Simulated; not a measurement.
# How long does r²SCAN take for Y2ZnSe4?

The system is a crystal of composition Y2ZnSe4. A run at the r²SCAN level (14 atoms, 4×4×4 k mesh) needed 35 s, on 1 thread of an Intel Xeon 6975P-C (Granite Rapids).

Cell: 14 atoms, space group Fd-3m, edges of 8.172 Å, angles of 60°, 27.57 Å³ per atom. Single points with forces, stress, populations and field gradients, computed with an electronic-structure code. Settings: a 4×4×4 k mesh; no spin polarisation. Each one ran with 1 thread of an Intel Xeon 6975P-C (Granite Rapids).
- PBE (plane waves to 550 eV with PAW): 27 s; gap 0.26 eV, pressure −0.4 GPa, largest force 0.009 eV/Å
- r²SCAN (plane waves to 500 eV with PAW): 35 s; gap 0.70 eV, pressure −1.4 GPa, largest force 0.059 eV/Å

No ratio is drawn from the two times, since the runs differ in settings.

The r²SCAN run was launched with `dft run input.yaml --threads 1 --pin off --max-ram 2560MiB --backend cpu --events-out ev --progress --plain --runs-dir out`.

Times are wall-clock times, each measured once on a host shared with other jobs, which makes it rough. The program was a development build of December 2026, and later builds may differ in speed. Gaps are read on the k mesh, which can miss the band edges. Results belong to these settings; their convergence is not shown here.
